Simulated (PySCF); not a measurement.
# Timings for C6H4BrNO2: WP04, PBE0 and more

C6H4BrNO2 (SMILES O=[N+]([O-])c1cccc(Br)c1) has 14 atoms, and is taken here as neutral and with spin multiplicity 1. An NMR calculation at the PBE0/pcSseg-1 level (214 basis functions) took 36 s in PySCF, on 1 thread of an Arm Neoverse V1. Every run below took under a minute.

Neighbour distances include: C–Br 1.88 Å, N–O 1.21 Å, C–N 1.47 Å, C–C 1.39 to 1.40 Å. NMR calculations, computed with PySCF 2.14.0 (with in-house routines). Settings: pcSseg-1 (214 functions); density fitting; continuum solvent, chloroform. Each run used 1 thread of an Arm Neoverse V1.

| Method | Mean C shielding (ppm) | Mean H shielding (ppm) | HOMO–LUMO gap (eV) | Wall time |
| --- | --- | --- | --- | --- |
| PBE0 | 44.2 | 22.95 | 4.90 | 36 s |
| WP04 | 30.7 | 23.54 | 3.70 | 36 s |
| ωB97X-D | 43.3 | 23.02 | 8.36 | 50 s |

Times are wall-clock times, each measured once on a shared host, where other jobs can slow it. Results belong to these settings; their convergence is not shown here.
